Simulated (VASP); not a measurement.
K3RuF6: results and run times by method

The system is a periodic cell of composition K3RuF6. A run at the r²SCAN level (10 atoms, 5×5×5 k mesh) finished in 5.6 min in VASP, with 4 MPI ranks on an Intel Xeon 6975P-C (Granite Rapids).

Cell: 10 atoms, edges of 6.285 Å, angles of 120.5°, 120.5° and 89.1°, 17.42 Å³ per atom. Single points with forces, stress, populations and field gradients, run with VASP 6.6.1. Settings: spin-polarised.

Method    Basis                         k mesh  Gap (eV)  Pressure (GPa)  Largest force (eV/Å)  Net moment (μB)  Wall time  Hardware                                               Notes
LDA+U     PAW (F, K_sv, Ru_pv), 520 eV  5×5×5   1.23      −3.3            0.273                 1.00             6.0 min    1 MPI rank, Intel Xeon Platinum 8375C (Ice Lake)       U = 2.5 eV on Ru
PBEsol+U  PAW (F, K_sv, Ru_pv), 520 eV  5×5×5   1.50      −0.1            0.109                 1.00             7.3 min    1 MPI rank, Intel Xeon Platinum 8375C (Ice Lake)       U = 2.5 eV on Ru
r²SCAN    PAW (F, K_sv, Ru_pv), 580 eV  5×5×5   0.73      0.1             0.013                 1.00             5.6 min    4 MPI ranks, Intel Xeon 6975P-C (Granite Rapids)
r²SCAN    PAW (F, K_sv, Ru_pv), 520 eV  8×8×8   0.72      0.1             0.011                 1.00             94 min     1 MPI rank, Intel Xeon Platinum 8259CL (Cascade Lake)

No ratio to LDA+U is drawn for r²SCAN (5×5×5 mesh) or r²SCAN (8×8×8 mesh), since the runs differ in hardware and settings. The time of r²SCAN (5×5×5 mesh) includes a first step with PBE, which took 1.8 min.

Each step of the r²SCAN (5×5×5 mesh) run was launched with:
    mpirun -np 4 vasp_std > vasp.out

Times are wall-clock times, each measured once on a host shared with other jobs, which makes it rough. Gaps are read on the k mesh, which can miss the band edges. Results belong to these settings; their convergence is not shown here.
